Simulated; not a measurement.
# B64N63O at 3 levels of theory: results, times and hardware

The system is a supercell of composition B64N63O with a charge of +1 per cell. A run at the HSE06 level (128 atoms, 1×1×1 shifted k mesh) took 30 s, on one NVIDIA H100 GPU and 4 threads of an AMD EPYC 7R13 (Zen 3), building on an earlier run. Every run below took under a minute.

Cell: 128 atoms, edges of 9.953, 9.953 and 12.991 Å, angles of 90°, 90° and 120°, 8.71 Å³ per atom. Single points with forces, computed with an electronic-structure code. Settings: no spin polarisation. Each run used one NVIDIA H100 GPU and 4 threads of an AMD EPYC 7R13 (Zen 3).
- PBE (plane waves to 420 eV with PAW (an earlier set); 2×2×2 shifted mesh; started from an earlier run; also populations and analysis of states): 10 s; gap 3.71 eV, largest force 0.034 eV/Å
- r²SCAN (plane waves to 500 eV with PAW (an earlier set); 1×1×1 shifted mesh): 3.5 s; gap 4.30 eV, largest force 0.104 eV/Å
- HSE06 (plane waves to 420 eV with PAW (an earlier set); 1×1×1 shifted mesh; started from an earlier run; also populations and analysis of states): 30 s; gap 5.06 eV, largest force 0.070 eV/Å

No ratio to PBE is drawn for r²SCAN or HSE06, since the runs differ in settings.

Each time is the wall time of a single run on a host shared with other jobs, which makes it rough. Other jobs may have used the GPU too. The program was a development build of December 2026, and later builds may differ in speed. Gaps lie between the cell's highest filled and lowest empty level on the k mesh. The 1×1×1 mesh is coarse, and a denser one would cost more. Results belong to these settings; their convergence is not shown here.
